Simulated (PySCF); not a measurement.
What BLYP and PBE0 cost for C3H8NO

C3H8NO (SMILES C[NH+](C)C=O) has 13 atoms, and is taken here with a charge of +1 and with spin multiplicity 1. A run at the PBE0-D3(BJ)/def2-TZVP level (203 basis functions) needed 7.9 s in PySCF, on 1 thread of an Arm Neoverse V1. Every run below took under a minute.

Neighbour distances: C–O 1.17 Å, C–N 1.49 to 1.53 Å, N–H 1.03 Å, C–H 1.10 to 1.11 Å. Single points, computed with PySCF 2.14.0 (with in-house routines). Settings: def2-TZVP (203 functions); density fitting. Each run used 1 thread of an Arm Neoverse V1.

Method            Energy (hartree)  HOMO–LUMO gap (eV)  Wall time
BLYP-D3(BJ)       −248.85642        4.73                19 s
CAM-B3LYP-D3(BJ)  −248.81592        10.30               10 s
PBE0-D3(BJ)       −248.64564        7.58                7.9 s

With matching settings and hardware, PBE0-D3(BJ) took about 0.41 times as long as BLYP-D3(BJ). A ratio under one can come from fewer iterations or a quieter host.

Each time is the wall time of a single run on a host shared with other jobs, which makes it rough. The results hold for the settings shown, and need not be converged.
